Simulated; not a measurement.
# Timings for Ca2RuN3: PBE and r²SCAN

The system is a periodic cell of composition Ca2RuN3. A run at the r²SCAN level (24 atoms, 7×7×3 k mesh) finished in 16 min, on 2 threads of an Intel Xeon at 2.5 GHz (Skylake/Cascade Lake).

Cell: 24 atoms, space group Cmce, edges of 6.075, 6.075 and 11.848 Å, angles of 90°, 90° and 125.3°, 14.87 Å³ per atom. Single points with forces, stress, populations and field gradients, run with an electronic-structure code. Settings: a 7×7×3 k mesh; spin-polarised. Each one ran with 2 threads of an Intel Xeon at 2.5 GHz (Skylake/Cascade Lake).
- PBE (plane waves to 420 eV with PAW; also fields on a grid): 7.5 min; no gap, pressure −1.4 GPa, largest force 0.305 eV/Å, net moment 0.00 μB
- r²SCAN (plane waves to 500 eV with PAW): 16 min; no gap, pressure −3.5 GPa, largest force 0.546 eV/Å, net moment 3.30 μB

No ratio is drawn from the two times, since the runs differ in settings.

The r²SCAN run was launched with `dft run input.yaml --threads 2 --pin off --max-ram 5120MiB --backend cpu --events-out ev --progress --plain --runs-dir out`.

Each time is the wall time of a single run on a shared host, where other jobs can slow it. The times of the program are those of a development build of December 2026. With spin, its times can include a search for a lower state. Some runs may not have reached the lowest state. Results belong to these settings; their convergence is not shown here.
